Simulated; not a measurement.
# C5H7FOSe at 2 levels of theory: results, times and hardware

C5H7FOSe (SMILES O=[Se]1CC=C(F)CC1) has 15 atoms, and is taken here as neutral and with spin multiplicity 1. A run at the r²SCAN-D4/def2-SVP level (165 basis functions) needed 3.3 s, on 4 threads of an Arm Neoverse V1. Every run below took under ten seconds.

Neighbour distances include: Se–O 1.60 Å, C–Se 1.99 to 2.02 Å, C–F 1.35 Å, C–C 1.33 to 1.53 Å. Single points, computed with an electronic-structure code. Each run used 4 threads of an Arm Neoverse V1.
- r²SCAN-D4 (def2-SVP, 165 functions; no search from other starts): 3.3 s; energy −2770.51381 hartree
- HF (STO-3G, 60 functions): 0.49 s; energy −2736.35030 hartree

No cost ratio is given, since the runs differ in settings.

The r²SCAN-D4/def2-SVP run was launched with `dft run input.yaml --threads 4 --pin off --max-ram 7830MiB --events-out events.jsonl --progress --plain --runs-dir runs`.

Times are wall-clock times, each measured once on a shared host, where other jobs can slow it. The program was a development build of December 2026, and later builds may differ in speed. Unless noted, its times include a search for a lower state from other starts. The results hold for the settings shown, and need not be converged.
